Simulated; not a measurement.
# The cost of calculations on GaPNH

GaPNH has 4 atoms, and is taken here with a charge of +1 and with spin multiplicity 2. A run at the CCSDT(Q)/cc-pVDZ level (64 basis functions) needed 3.4 min, on 1 thread of an Arm Neoverse V1. Every run below took under five minutes.

Neighbour distances: Ga–P 2.17 Å, Ga–N 1.76 Å, P–H 1.43 Å. Single points, run with an electronic-structure code. Settings: cc-pVDZ (64 functions); unrestricted. Hardware for each run: 1 thread of an Arm Neoverse V1.

| Method | Energy (hartree) | Correlation energy (hartree) | Wall time | Notes |
| --- | --- | --- | --- | --- |
| BLYP | −2321.15211 | – | 20 s |  |
| PBE | −2320.57438 | – | 19 s |  |
| r²SCAN | −2321.02071 | – | 52 s |  |
| HF | −2318.63918 | – | 13 s |  |
| B3LYP | −2321.15307 | – | 21 s |  |
| PBE0 | −2320.64426 | – | 22 s |  |
| ωB97M-V | −2320.94506 | – | 1.7 min |  |
| B2PLYP | −2320.48849 | – | 31 s | 20 frozen orbitals |
| RPA@PBE | −2319.04190 | −0.46134 | 27 s | 20 frozen orbitals |
| BCCD | −2318.90825 | −0.26907 | 44 s | 20 frozen orbitals |
| CCSD(T) | −2318.91731 | −0.27813 | 43 s | 20 frozen orbitals |
| CCSDT(Q) | −2318.92059 | −0.28141 | 3.4 min | 20 frozen orbitals |

No ratio to PBE is drawn for the higher levels, because of searches for a lower state. ⟨S²⟩ of the unrestricted determinant reaches 1.77, against 0.75 for a pure spin state. CCSDT(Q) lies 3.28 millihartree below CCSD(T).

The CCSDT(Q) run was launched with `dft run in.yaml --threads 1 --pin off --events-out ev --progress --plain --max-ram 2393MiB`.

Each time is the wall time of a single run on a host shared with other jobs, which makes it rough. The times of the program are those of a development build of December 2026. Unless noted, its times include a search for a lower state from other starts. The results hold for the settings shown, and need not be converged.
